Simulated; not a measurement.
Al2Ge at 10 levels of theory: results, times and hardware

Al2Ge has 3 atoms, and is taken here as neutral and with spin multiplicity 3, which need not be its ground state. A run at the CCSDT(Q)/cc-pVDZ level (63 basis functions) needed 2.1 min, on 1 thread of an AMD EPYC 7R13 (Zen 3). Every run below took under five minutes.

Neighbour distances: Al–Ge 2.43 Å, Al–Al 2.45 Å. Single points, run with an electronic-structure code. Settings: cc-pVDZ (63 functions); unrestricted. Hardware for each run: 1 thread of an AMD EPYC 7R13 (Zen 3).

Method    Energy (hartree)  Correlation energy (hartree)  Wall time  Notes
PBE       −2561.19300       –                             16 s
r²SCAN    −2561.70503       –                             42 s
HF        −2559.11144       –                             6.5 s
B3LYP     −2561.84909       –                             12 s
PBE0      −2561.28497       –                             5.5 s
ωB97M-V   −2561.62298       –                             20 s
B2PLYP    −2561.11212       –                             7.0 s      24 frozen orbitals
RPA@PBE   −2559.41242       −0.33278                      19 s       24 frozen orbitals
CCSD(T)   −2559.32494       −0.21350                      67 s       24 frozen orbitals
CCSDT(Q)  −2559.32875       −0.21731                      2.1 min    24 frozen orbitals

No ratio to PBE is drawn for the higher levels, because of searches for a lower state. ⟨S²⟩ of the unrestricted determinant reaches 2.32, against 2.00 for a pure spin state. CCSDT(Q) lies 3.81 millihartree below CCSD(T). The T1 diagnostic reaches 0.064, so coupled cluster is less dependable here than usual.

The CCSDT(Q) run was launched with:
    dft run in.yaml --threads 1 --pin off --events-out ev --progress --plain --max-ram 2816MiB --backend cpu

Times are wall-clock times, each measured once on a host shared with other jobs, which makes it rough. The times of the program are those of a development build of December 2026. Unless noted, its times include a search for a lower state from other starts. Results belong to these settings; their convergence is not shown here.
